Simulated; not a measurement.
# The cost of calculations on C2H10NNbO4

C2H10NNbO4 has 18 atoms, and is taken here as neutral and with spin multiplicity 1. A run at the CCSD(T)/def2-TZVPP level (413 basis functions) needed 40 s, on one NVIDIA H100 GPU and 4 threads of an AMD EPYC 7R13 (Zen 3). Every run below took under a minute.

Neighbour distances include: Nb–O 1.90 to 1.96 Å, Nb–N 1.95 Å, Nb–C 2.98 Å, C–N 1.44 Å. Single points, computed with an electronic-structure code. Settings: core potential. Hardware for each run: one NVIDIA H100 GPU and 4 threads of an AMD EPYC 7R13 (Zen 3).

| Method | Basis | Energy (hartree) | Correlation energy (hartree) | HOMO–LUMO gap (eV) | Dipole (D) | Wall time | Notes |
| --- | --- | --- | --- | --- | --- | --- | --- |
| LDA | def2-TZVPP (413 functions) | −491.82754 | – | 3.20 | – | 2.2 s |  |
| revPBE-D4 | def2-TZVPP (413 functions) | −495.22893 | – | 3.30 | – | 2.1 s |  |
| B97M-V | def2-TZVPP (413 functions) | −495.18810 | – | 3.74 | – | 5.5 s |  |
| r²SCAN-D4 | def2-TZVPP (413 functions) | −495.09675 | – | 3.65 | 2.54 | 3.8 s | also forces |
| CAM-B3LYP-D4 | def2-TZVPP (413 functions) | −495.07853 | – | 7.86 | – | 2.9 s |  |
| HSE06-D4 | def2-TZVPP (413 functions) | −494.76272 | – | 4.64 | – | 2.8 s |  |
| PBE0-D4 | def2-TZVPP (413 functions) | −494.78569 | – | 5.41 | – | 2.9 s |  |
| PBE-QIDH | def2-TZVPP (413 functions) | −494.65673 | – | – | – | 3.2 s | 7 frozen orbitals |
| MP2 | def2-QZVPP (780 functions) | −494.41309 | −2.18292 | – | – | 5.5 s | 7 frozen orbitals |
| RPA@PBE | def2-TZVPP (413 functions) | −495.16695 | −3.09291 | – | – | 6.0 s | 7 frozen orbitals |
| CCSD(T) | def2-TZVPP (413 functions) | −494.32246 | −2.11782 | – | – | 40 s | 7 frozen orbitals |

No ratio to LDA/def2-TZVPP is drawn for the higher levels, because of different settings or a GPU on a shared host.

The CCSD(T)/def2-TZVPP run was launched with `dft run in.yaml --threads 4 --pin off --events-out ev --progress --plain --max-ram 63488MiB --backend cuda --devices 0, --max-vram 37GiB`.

Times are wall-clock times, each measured once on a host shared with other jobs, which makes it rough. Other jobs may have used the GPU too. The program was a development build of December 2026, and later builds may differ in speed. Unless noted, its times include a search for a lower state from other starts. The results hold for the settings shown, and need not be converged.
